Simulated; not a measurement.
# Timings for C5H4BNS: r²SCAN, CCSD(T) and more

C5H4BNS (SMILES Bc1csc(C#C)n1) has 12 atoms, and is taken here as neutral and with spin multiplicity 1. A run at the CCSD(T)/def2-SVP level (136 basis functions) finished in 78 s, on 2 threads of an AMD EPYC (Zen 3). Every run below took under five minutes.

Neighbour distances include: C–S 1.70 to 1.76 Å, C–N 1.30 to 1.38 Å, C–C 1.21 to 1.42 Å, B–C 1.54 Å. Single points, run with an electronic-structure code. Each run used 2 threads of an AMD EPYC (Zen 3).
- MP2 (def2-TZVPP, 315 functions; 12 frozen orbitals): 34 s; energy −669.57751 hartree, correlation energy −1.23375 hartree
- CCSD(T) (def2-SVP, 136 functions; 12 frozen orbitals): 78 s; energy −668.99587 hartree, correlation energy −1.09650 hartree

No ratio is drawn from the two times, since the runs differ in settings.

Another geometry was used too. Neighbour distances include: C–S 1.70 to 1.79 Å, C–N 1.28 to 1.36 Å, C–C 1.20 to 1.40 Å, B–C 1.54 Å. Single point, computed with an electronic-structure code. Settings: def2-SVP (136 functions); no search from other starts. r²SCAN-D4 took 7.2 s on 2 threads of an AMD EPYC (Zen 3). Result: energy −670.11816 hartree, HOMO–LUMO gap 3.69 eV.

The CCSD(T)/def2-SVP run was launched with `dft run input.yaml --threads 2 --pin off --max-ram 5220MiB --events-out events.jsonl --progress --plain --runs-dir runs`.

Times are wall-clock times, each measured once on a shared host, where other jobs can slow it. The program was a development build of December 2026, and later builds may differ in speed. Unless noted, its times include a search for a lower state from other starts. The results hold for the settings shown, and need not be converged.
